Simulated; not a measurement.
# How long does PBE0 take for C4H13Al?

C4H13Al has 18 atoms, and is taken here as neutral and with spin multiplicity 1. A geometry optimisation at the PBE0-D4/6-31G* level (105 basis functions) finished in 1.7 min, on 2 threads of an Arm Neoverse V2.

Neighbour distances at the start: Al–C 1.97 Å, C–C 1.54 Å, C–H 1.10 Å, H–H 0.71 Å. No bond of normal length joins C4H11Al and H2, which come within 2.19 Å. Geometry optimisation, run with an electronic-structure code. Settings: 6-31G* (105 functions). PBE0-D4 took 1.7 min on 2 threads of an Arm Neoverse V2. Result: energy −402.32461 hartree, dipole 0.42 D.

Neighbour distances at the start: Al–C 1.96 to 1.97 Å, C–C 1.53 Å, C–H 1.10 to 1.11 Å, H–H 0.72 Å. No bond of normal length joins C4H11Al and H2, which come within 2.18 Å. Geometry optimisation, run with an electronic-structure code. Settings: 6-31G* (105 functions). LDA took 86 s on 2 threads of an Intel Xeon at 2.5 GHz (Skylake/Cascade Lake). Result: energy −399.99844 hartree, dipole 0.82 D.

The PBE0-D4 run was launched with `dft run input.yaml --threads 2 --pin off --max-ram 3072MiB --backend cpu --events-out ev --progress --plain --runs-dir out`.

Times are wall-clock times, each measured once on a shared host, where other jobs can slow it. The times of the program are those of a development build of December 2026. Unless noted, its times include a search for a lower state from other starts. Results belong to these settings; their convergence is not shown here.
